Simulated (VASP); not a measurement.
# What PBEsol and r²SCAN cost for Pt4H

The system is a slab of composition Pt4H. A run at the r²SCAN level (5 atoms, 12×12×1 k mesh) finished in 6.6 min in VASP, with 1 MPI rank on an Intel Xeon. Every run below took under ten minutes.

Cell: 5 atoms, edges of 2.770, 2.770 and 25.786 Å, angles of 90°, 90° and 120°. Single point with forces, stress and fields on a grid, computed with VASP 6.6.1. Settings: plane waves to 520 eV with PAW (H, Pt); a 12×12×1 k mesh; no spin polarisation. PBEsol took 2.6 min with 1 MPI rank on an Intel Xeon Platinum 8488C (Sapphire Rapids). Result: no gap, largest force 0.073 eV/Å.

Another structure of this composition: 5 atoms, edges of 2.786, 2.786 and 25.825 Å, angles of 90°, 90° and 120°. Single point with forces and stress, computed with VASP 6.6.1. Settings: plane waves to 440 eV with PAW (H, Pt); a 12×12×1 k mesh; no spin polarisation. r²SCAN took 6.6 min with 1 MPI rank on an Intel Xeon. Result: no gap, largest force 0.149 eV/Å.

The time of r²SCAN includes a first step with PBE, which took 1.8 min.

Each step of the r²SCAN run was launched with `mpirun -np 1 vasp_std > vasp.out`.

Each time is the wall time of a single run on a shared host, where other jobs can slow it. Results belong to these settings; their convergence is not shown here.
